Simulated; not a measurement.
# InGeSiH2: results and run times by method

InGeSiH2 (SMILES [SiH+]=[GeH][In]) has 5 atoms, and is taken here with a charge of +1 and with spin multiplicity 1. A run at the r²SCAN-D4/def2-SVP level (86 basis functions) needed 5.4 s, on 1 thread of an Arm Neoverse N1.

Neighbour distances: In–Ge 2.99 Å, Ge–Si 2.27 Å, Ge–H 1.65 Å, Si–H 1.49 Å. Single points, computed with an electronic-structure code. Each run used 1 thread of an Arm Neoverse N1.
- r²SCAN-D4 (def2-SVP, 86 functions; no search from other starts; core potential): 5.4 s; energy −2557.21217 hartree, HOMO–LUMO gap 1.65 eV
- HF (STO-3G, 56 functions): 2.5 s; energy −8021.09918 hartree

No cost ratio is given, since the runs differ in settings.

The r²SCAN-D4/def2-SVP run was launched with `dft run input.yaml --threads 1 --pin off --max-ram 2610MiB --events-out events.jsonl --progress --plain --runs-dir runs`.

Times are wall-clock times, each measured once on a shared host, where other jobs can slow it. The times of the program are those of a development build of December 2026. Unless noted, its times include a search for a lower state from other starts. The results hold for the settings shown, and need not be converged.
